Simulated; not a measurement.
# Si2H3OCl: results and run times by method

Si2H3OCl has 7 atoms, and is taken here as neutral and with spin multiplicity 1. A run at the r²SCAN-D4/def2-SVP level (83 basis functions) took 0.70 s, on 2 threads of an Intel Xeon Gold 6455B (Sapphire Rapids).

Neighbour distances: Si–Cl 2.09 Å, Si–Si 2.29 Å, Si–O 1.52 Å, Si–H 1.48 Å. No bond of normal length joins Si2HOCl, H and H, which come within 0.80 Å. Single points, run with an electronic-structure code. Hardware for each run: 2 threads of an Intel Xeon Gold 6455B (Sapphire Rapids).

| Method | Basis | Energy (hartree) | HOMO–LUMO gap (eV) | Wall time | Notes |
| --- | --- | --- | --- | --- | --- |
| r²SCAN-D4 | def2-SVP (83 functions) | −1115.64557 | 1.44 | 0.70 s | no search from other starts |
| HF | STO-3G (35 functions) | −1101.24394 | – | 0.12 s |  |

No cost ratio is given, since the runs differ in settings.

The r²SCAN-D4/def2-SVP run was launched with `dft run input.yaml --threads 2 --pin off --max-ram 4350MiB --events-out events.jsonl --progress --plain --runs-dir runs`.

Each time is the wall time of a single run on a host shared with other jobs, which makes it rough. The times of the program are those of a development build of December 2026. Unless noted, its times include a search for a lower state from other starts. Results belong to these settings; their convergence is not shown here.
